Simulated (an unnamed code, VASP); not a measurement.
# PbS2: results and run times by method

The system is a crystal of composition PbS2. A run at the r²SCAN level (6 atoms, 6×4×6 k mesh) needed 32 s in the unnamed code, on 1 thread of an Intel Xeon Platinum 8259CL (Cascade Lake).

Cell: 6 atoms, space group Pnnm, edges of 5.469, 7.054 and 4.497 Å, angles of 90°, 28.92 Å³ per atom. Single points, computed with the unnamed code. Settings: a 6×4×6 k mesh; no spin polarisation. Each run used 1 thread of an Intel Xeon Platinum 8259CL (Cascade Lake).
- PBE (plane waves to 420 eV with PAW; started from an earlier run; also analysis of states): 17 s; gap 0.70 eV
- r²SCAN (plane waves to 500 eV with PAW; also forces and stress): 32 s; gap 0.85 eV, pressure −1.1 GPa, largest force 0.112 eV/Å

No cost ratio is given, since the runs differ in settings.

Starting cell: 6 atoms, space group Pnnm, edges of 5.385, 6.969 and 4.367 Å, angles of 90°, 27.31 Å³ per atom. Relaxation of cell and atoms, run with VASP 6.6.1. Settings: plane waves to 550 eV with PAW (Pb_d, S); a 4×4×6 k mesh; no spin polarisation; r²SCAN+rVV10 with 1 MPI rank on an AMD EPYC (Zen 5). Result: relaxed volume 27.57 Å³/atom, gap 0.70 eV.

r²SCAN+rVV10 includes a first relaxation with PBE.

The r²SCAN run was launched with `dft run input.yaml --threads 1 --pin off --max-ram 2560MiB --backend cpu --events-out ev --progress --plain --runs-dir out`.

Each time is the wall time of a single run on a host shared with other jobs, which makes it rough. The unnamed code was a development build of December 2026, and later builds may differ in speed. Gaps are read on the k mesh, which can miss the band edges. Results belong to these settings; their convergence is not shown here.
